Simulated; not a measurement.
# Timings for CaAl15N15: PBE, HSE06 and more

The system is a supercell of composition CaAl15N15 with a charge of −1 per cell. A run at the HSE06 level (31 atoms, 1×1×1 shifted k mesh) needed 27 s, on 8 threads of an Arm Neoverse V2, building on an earlier run. Every run below took under a minute.

Cell: 31 atoms, edges of 6.260, 6.260 and 10.035 Å, angles of 90°, 90° and 120°, 10.98 Å³ per atom. Single points with forces, computed with an electronic-structure code. Settings: a 1×1×1 shifted k mesh; spin-polarised; total moment held. Each one ran with 8 threads of an Arm Neoverse V2.
- PBE (plane waves to 550 eV with PAW (an earlier set)): 4.3 s; gap 0.97 eV, largest force 0.028 eV/Å, net moment 1.00 μB
- r²SCAN (plane waves to 500 eV with PAW (an earlier set)): 7.2 s; gap 1.54 eV, largest force 0.204 eV/Å, net moment 1.00 μB
- HSE06 (plane waves to 420 eV with PAW (an earlier set); started from an earlier run; also populations, field gradients and analysis of states): 27 s; gap 1.94 eV, largest force 0.248 eV/Å, net moment 1.00 μB

No ratio to PBE is drawn for r²SCAN or HSE06, since the runs differ in settings. At one k point in this cell, the results of HSE06 may be off.

The HSE06 run was launched with `dft run input.yaml --threads 8 --pin off --max-ram 19783MiB --backend cpu --events-out ev --progress --plain --runs-dir out`.

Each time is the wall time of a single run on a host shared with other jobs, which makes it rough. The times of the program are those of a development build of December 2026. With spin, its times can include a search for a lower state. Gaps lie between the cell's highest filled and lowest empty level on the k mesh. The 1×1×1 mesh is coarse, and a denser one would cost more. The results hold for the settings shown, and need not be converged.
